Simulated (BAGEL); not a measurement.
C2H3Cl2 at 3 levels of theory: results, times and hardware

C2H3Cl2 has 7 atoms, and is taken here with a charge of +1 and with spin multiplicity 1. A run at the B3LYP/cc-pVDZ level (79 basis functions) needed 7.2 s in BAGEL, on 1 thread of an Arm Neoverse V2. Every run below took under ten seconds.

Neighbour distances: C–Cl 1.69 to 1.89 Å, C–C 1.44 Å, C–H 1.08 to 1.09 Å. Single points, computed with BAGEL 1.2.2. Settings: cc-pVDZ (79 functions); density fitting with qzvpp-jkfit. Each one ran with 1 thread of an Arm Neoverse V2.

Method  Energy (hartree)  HOMO–LUMO gap (eV)  Wall time
HF      −996.13388        10.66               1.5 s
B3LYP   −998.08259        2.88                7.2 s
PBE0    −997.65512        3.32                7.5 s

No ratio to HF is drawn for B3LYP or PBE0, because of a very short run.

The B3LYP run was launched with:
    BAGEL_NUM_THREADS=1 BAGEL input.json > input.out

Each time is the wall time of a single run on a host shared with other jobs, which makes it rough. Results belong to these settings; their convergence is not shown here.
